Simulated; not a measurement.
# Timings for Cs8Pb8I21Br3: PBEsol and r²SCAN

The system is a periodic cell of composition Cs8Pb8I21Br3. A run at the r²SCAN level (40 atoms, 1×1×1 shifted k mesh) needed 8.0 s, on one NVIDIA GB300 GPU and 8 threads of an Arm Neoverse V2. Every run below took under a minute.

Cell: 40 atoms, space group P1, edges of 12.230 Å, angles of 90°, 45.73 Å³ per atom. Single point with forces, populations and analysis of states, run with an electronic-structure code. Settings: plane waves to 500 eV with PAW; a 1×1×1 shifted k mesh; no spin polarisation; symmetry off. r²SCAN took 8.0 s on one NVIDIA GB300 GPU and 8 threads of an Arm Neoverse V2. Result: gap 3.10 eV, largest force 0.053 eV/Å.

Starting cell: 40 atoms, edges of 12.421 Å, angles of 90°, 47.91 Å³ per atom. Relaxation of the atoms and part of the cell, computed with an electronic-structure code. Further output: populations. Settings: plane waves to 420 eV with PAW; a 1×1×1 shifted k mesh; no spin polarisation; symmetry off. PBEsol took 38 s on one NVIDIA GB300 GPU and 8 threads of an Arm Neoverse V2. Result: relaxed volume 45.73 Å³/atom, gap 2.72 eV.

The r²SCAN run was launched with `dft run in.yaml --threads 8 --pin off --max-ram 118750MiB --runs-dir r --events-out ev --progress --plain --backend cuda --devices 0,`.

Times are wall-clock times, each measured once on a shared host, where other jobs can slow it. Other jobs may have used the GPU too. The program was a development build of December 2026, and later builds may differ in speed. Gaps are read on the k mesh, which can miss the band edges. Results belong to these settings; their convergence is not shown here.
